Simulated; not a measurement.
# CH4BInSi: results and run times by method

CH4BInSi has 8 atoms, and is taken here as neutral and with spin multiplicity 1. A run at the r²SCAN-D4/def2-SVP level (92 basis functions) finished in 6.9 s, on 1 thread of an AMD EPYC (Zen 3).

Neighbour distances include: In–Si 2.88 Å, In–C 2.72 Å, In–B 2.80 Å, B–Si 1.87 Å. Single points, computed with an electronic-structure code. Each run used 1 thread of an AMD EPYC (Zen 3).
- r²SCAN-D4 (def2-SVP, 92 functions; no search from other starts; core potential): 6.9 s; energy −544.79301 hartree
- HF (STO-3G, 50 functions): 2.5 s; energy −6032.42318 hartree

No cost ratio is given, since the runs differ in settings.

The r²SCAN-D4/def2-SVP run was launched with `dft run input.yaml --threads 1 --pin off --max-ram 2610MiB --events-out events.jsonl --progress --plain --runs-dir runs`.

Times are wall-clock times, each measured once on a host shared with other jobs, which makes it rough. The times of the program are those of a development build of December 2026. Unless noted, its times include a search for a lower state from other starts. Results belong to these settings; their convergence is not shown here.
